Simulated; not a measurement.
# How long does r²SCAN take for Si3H3F?

Si3H3F (SMILES F[SiH]=[SiH][SiH]) has 7 atoms, and is taken here as neutral and with spin multiplicity 1. A run at the r²SCAN-D4/def2-SVP level (83 basis functions) needed 1.4 s, on 2 threads of an Intel Xeon Platinum 8259CL (Cascade Lake). Every run below took under ten seconds.

Neighbour distances: Si–Si 2.21 to 2.22 Å, Si–F 1.64 Å, Si–H 1.46 to 1.51 Å. Single points, computed with an electronic-structure code. Each run used 2 threads of an Intel Xeon Platinum 8259CL (Cascade Lake).

| Method | Basis | Energy (hartree) | HOMO–LUMO gap (eV) | Wall time | Notes |
| --- | --- | --- | --- | --- | --- |
| r²SCAN-D4 | def2-SVP (83 functions) | −969.58066 | 1.73 | 1.4 s | no search from other starts |
| HF | STO-3G (35 functions) | −956.40824 | – | 0.24 s |  |

No ratio is drawn from the two times, since the runs differ in settings.

The r²SCAN-D4/def2-SVP run was launched with `dft run input.yaml --threads 2 --pin off --max-ram 4350MiB --events-out events.jsonl --progress --plain --runs-dir runs`.

Each time is the wall time of a single run on a host shared with other jobs, which makes it rough. The times of the program are those of a development build of December 2026. Unless noted, its times include a search for a lower state from other starts. The results hold for the settings shown, and need not be converged.
